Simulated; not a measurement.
# The cost of calculations on C4H11BN2

C4H11BN2 (SMILES CB1NCC(C)N1) has 18 atoms, and is taken here as neutral and with spin multiplicity 1. A run at the CCSD(T)/def2-SVP level (153 basis functions) needed 47 s, on 4 threads of an Arm Neoverse V1. Every run below took under a minute.

Neighbour distances include: C–N 1.45 to 1.46 Å, C–C 1.53 to 1.55 Å, B–N 1.43 Å, B–C 1.58 Å. Single points, computed with an electronic-structure code. Each one ran with 4 threads of an Arm Neoverse V1.

| Method | Basis | Energy (hartree) | Correlation energy (hartree) | Wall time | Notes |
| --- | --- | --- | --- | --- | --- |
| MP2 | def2-TZVPP (371 functions) | −292.86327 | −1.20613 | 11 s | 7 frozen orbitals |
| CCSD(T) | def2-SVP (153 functions) | −292.42598 | −1.08918 | 47 s | 7 frozen orbitals |

No ratio is drawn from the two times, since the runs differ in settings.

Another geometry was used too. Neighbour distances include: C–N 1.45 Å, C–C 1.53 to 1.55 Å, B–N 1.41 Å, B–C 1.58 Å. Single point, run with an electronic-structure code. Settings: def2-SVP (153 functions); no search from other starts. r²SCAN-D4 took 2.6 s on 4 threads of an Arm Neoverse V1. Result: energy −293.09631 hartree.

The CCSD(T)/def2-SVP run was launched with `dft run input.yaml --threads 4 --pin off --max-ram 7830MiB --events-out events.jsonl --progress --plain --runs-dir runs`.

Each time is the wall time of a single run on a shared host, where other jobs can slow it. The times of the program are those of a development build of December 2026. Unless noted, its times include a search for a lower state from other starts. Results belong to these settings; their convergence is not shown here.
